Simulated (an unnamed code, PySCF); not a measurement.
# C2H8FNSi: results and run times by method

C2H8FNSi (SMILES CN[SiH](C)F) has 13 atoms, and is taken here as neutral and with spin multiplicity 1. A run at the CCSD(T)/def2-TZVPP level (278 basis functions) took 5.2 min in the unnamed code, on 4 threads of an Arm Neoverse V1. Every run below took under ten minutes.

Neighbour distances include: Si–F 1.61 Å, Si–N 1.70 Å, Si–C 1.85 Å, C–N 1.45 Å. Single points, run with the unnamed code. Each run used 4 threads of an Arm Neoverse V1.

| Method | Basis | Energy (hartree) | Correlation energy (hartree) | HOMO–LUMO gap (eV) | Dipole (D) | Wall time | Notes |
| --- | --- | --- | --- | --- | --- | --- | --- |
| BLYP-D4 | def2-TZVPP (278 functions) | −525.26662 | – | 5.81 | – | 2.6 s |  |
| revPBE-D4 | def2-TZVPP (278 functions) | −525.21254 | – | 5.94 | – | 2.6 s |  |
| B97M-V | def2-TZVPP (278 functions) | −525.21265 | – | 6.50 | – | 11 s |  |
| r²SCAN-D4 | def2-TZVPP (278 functions) | −525.18305 | – | 6.87 | 1.94 | 6.0 s | also forces |
| HSE06-D4 | def2-TZVPP (278 functions) | −524.93524 | – | 7.38 | – | 3.9 s |  |
| LC-ωPBE | def2-TZVPP (278 functions) | −525.10841 | – | 13.08 | – | 3.2 s |  |
| PBE0-D4 | def2-TZVPP (278 functions) | −524.95460 | – | 8.16 | – | 3.6 s |  |
| PBE-QIDH | def2-TZVPP (278 functions) | −524.83753 | – | – | – | 7.5 s | 9 frozen orbitals |
| MP2 | def2-QZVPP (538 functions) | −524.46791 | −1.01107 | – | – | 46 s | 9 frozen orbitals |
| RPA@PBE | def2-TZVPP (278 functions) | −524.91610 | −1.53810 | – | – | 7.5 s | 9 frozen orbitals |
| CCSD(T) | def2-TZVPP (278 functions) | −524.45342 | −1.01762 | – | – | 5.2 min | 9 frozen orbitals |

On like hardware and at like settings, PBE-QIDH/def2-TZVPP took about 2.9 times as long as BLYP-D4/def2-TZVPP, RPA@PBE/def2-TZVPP about 2.9 times and CCSD(T)/def2-TZVPP about 120 times. No ratio to BLYP-D4/def2-TZVPP is drawn for r²SCAN-D4/def2-TZVPP or MP2/def2-QZVPP, since the runs differ in settings.

Another geometry was used too. Neighbour distances include: Si–F 1.64 Å, Si–N 1.71 Å, Si–C 1.86 Å, C–N 1.44 Å. NMR calculations, computed with PySCF 2.14.0 (with in-house routines). Settings: pcSseg-2 (299 functions); density fitting. Each one ran with 1 thread of an Arm Neoverse V1.

| Method | Mean C shielding (ppm) | Mean H shielding (ppm) | HOMO–LUMO gap (eV) |
| --- | --- | --- | --- |
| PBE | 167.1 | 29.24 | 5.50 |
| B3LYP | 167.0 | 29.53 | 7.08 |

The CCSD(T)/def2-TZVPP run was launched with `dft run in.yaml --threads 4 --pin off --events-out ev --progress --plain --max-ram 10444MiB`.

Each time is the wall time of a single run on a host shared with other jobs, which makes it rough. The unnamed code was a development build of December 2026, and later builds may differ in speed. Unless noted, its times include a search for a lower state from other starts. Results belong to these settings; their convergence is not shown here.
